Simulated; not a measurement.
# The cost of calculations on C4H6GeOS

C4H6GeOS (SMILES Oc1cc[c]([GeH3])s1) has 13 atoms, and is taken here as neutral and with spin multiplicity 1. A run at the CCSD(T)/def2-SVP level (150 basis functions) took 2.1 min, on 2 threads of an Intel Xeon at 2.5 GHz (Skylake/Cascade Lake). Every run below took under five minutes.

Neighbour distances include: Ge–C 1.94 Å, C–S 1.75 to 1.76 Å, C–O 1.35 Å, C–C 1.38 to 1.43 Å. Single points, computed with an electronic-structure code. Each run used 2 threads of an Intel Xeon at 2.5 GHz (Skylake/Cascade Lake).
- MP2 (def2-TZVPP, 329 functions; 19 frozen orbitals): 53 s; energy −2704.09664 hartree, correlation energy −1.30932 hartree
- CCSD(T) (def2-SVP, 150 functions; 19 frozen orbitals): 2.1 min; energy −2703.27702 hartree, correlation energy −1.15743 hartree

No ratio is drawn from the two times, since the runs differ in settings.

Another geometry was used too. Neighbour distances include: Ge–C 1.93 Å, C–S 1.74 Å, C–O 1.35 Å, C–C 1.36 to 1.41 Å. Single point, computed with an electronic-structure code. Settings: def2-SVP (150 functions); no search from other starts. r²SCAN-D4 took 6.3 s on 2 threads of an Intel Xeon at 2.5 GHz (Skylake/Cascade Lake). Result: energy −2705.71235 hartree, HOMO–LUMO gap 4.38 eV.

The CCSD(T)/def2-SVP run was launched with `dft run input.yaml --threads 2 --pin off --max-ram 5220MiB --events-out events.jsonl --progress --plain --runs-dir runs`.

Each time is the wall time of a single run on a shared host, where other jobs can slow it. The times of the program are those of a development build of December 2026. Unless noted, its times include a search for a lower state from other starts. The results hold for the settings shown, and need not be converged.
